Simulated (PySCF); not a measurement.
# C6H6BClFO2 at 2 levels of theory: results, times and hardware

C6H6BClFO2 (SMILES O[B-](O)(F)c1cccc(Cl)c1) has 17 atoms, and is taken here with a charge of −1 and with spin multiplicity 1. An NMR calculation at the PBE0/pcSseg-1 level (224 basis functions) finished in 43 s in PySCF, on 1 thread of an Arm Neoverse V1. Every run below took under a minute.

Neighbour distances include: C–Cl 1.76 Å, B–F 1.46 Å, B–O 1.45 to 1.47 Å, C–C 1.39 to 1.40 Å. NMR calculation, run with PySCF 2.14.0 (with in-house routines). Settings: pcSseg-1 (224 functions); density fitting. PBE0 took 43 s on 1 thread of an Arm Neoverse V1. Result: mean C shielding 43.5 ppm, mean H shielding 26.66 ppm, HOMO–LUMO gap 6.47 eV.

The geometry is the same as above. Single point, run with PySCF 2.14.0 (with in-house routines). Settings: ma-def2-SVP (232 functions); density fitting. ωB97X-D3(BJ) took 24 s on 1 thread of an Arm Neoverse V1. Result: energy −967.48971 hartree, HOMO–LUMO gap 9.75 eV.

Times are wall-clock times, each measured once on a host shared with other jobs, which makes it rough. Results belong to these settings; their convergence is not shown here.
